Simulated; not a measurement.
What PBE and HSE06 cost for Al16N16O

The system is a supercell of composition Al16N16O with a charge of −1 per cell. A run at the HSE06 level (33 atoms, 1×1×1 shifted k mesh) took 36 s, on one NVIDIA H100 GPU and 2 threads of an AMD EPYC 7R13 (Zen 3), building on an earlier run. Every run below took under a minute.

Cell: 33 atoms, edges of 6.260, 6.260 and 10.036 Å, angles of 90°, 90° and 120°, 10.32 Å³ per atom. Single points with forces, run with an electronic-structure code. Settings: a 1×1×1 shifted k mesh; spin-polarised; total moment held. Each run used one NVIDIA H100 GPU and 2 threads of an AMD EPYC 7R13 (Zen 3).

Method  Basis        Gap (eV)  Largest force (eV/Å)  Net moment (μB)  Wall time  Notes
LDA     PAW, 420 eV  0.60      0.258                 1.00             14 s
PBE     PAW, 550 eV  0.75      0.019                 1.00             25 s
r²SCAN  PAW, 500 eV  1.14      0.194                 1.00             17 s
HSE06   PAW, 420 eV  2.25      0.222                 1.00             36 s       started from an earlier run; also populations, field gradients and analysis of states

No ratio to PBE is drawn for r²SCAN or HSE06, since the runs differ in settings. From LDA to HSE06 the gap goes from 0.60 to 2.25 eV. At one k point in this cell, the results of HSE06 may be off.

Each time is the wall time of a single run on a host shared with other jobs, which makes it rough. Other jobs may have used the GPU too. The program was a development build of December 2026, and later builds may differ in speed. With spin, its times can include a search for a lower state. Gaps lie between the cell's highest filled and lowest empty level on the k mesh. The 1×1×1 mesh is coarse, and a denser one would cost more. Results belong to these settings; their convergence is not shown here.
